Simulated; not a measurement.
The cost of calculations on C3HNNa

C3HNNa (SMILES [CH]=NC#[C][Na]) has 6 atoms, and is taken here as neutral and with spin multiplicity 2. A run at the r²SCAN-D4/def2-SVP level (76 basis functions) finished in 2.4 s, on 2 threads of an Arm Neoverse V1. Every run below took under ten seconds.

Neighbour distances: Na–C 2.20 Å, C–N 1.23 to 1.29 Å, C–C 1.23 Å, C–H 1.08 Å. Single points, run with an electronic-structure code. Settings: unrestricted. Hardware for each run: 2 threads of an Arm Neoverse V1.

Method     Basis                    Energy (hartree)  Wall time  Notes
r²SCAN-D4  def2-SVP (76 functions)  −331.48555        2.4 s      no search from other starts
HF         STO-3G (30 functions)    −326.18054        0.38 s

No cost ratio is given, since the runs differ in settings. ⟨S²⟩ of the unrestricted determinant reaches 1.20, against 0.75 for a pure spin state.

The r²SCAN-D4/def2-SVP run was launched with:
    dft run input.yaml --threads 2 --pin off --max-ram 4350MiB --events-out events.jsonl --progress --plain --runs-dir runs

Each time is the wall time of a single run on a host shared with other jobs, which makes it rough. The times of the program are those of a development build of December 2026. Unless noted, its times include a search for a lower state from other starts. The results hold for the settings shown, and need not be converged.
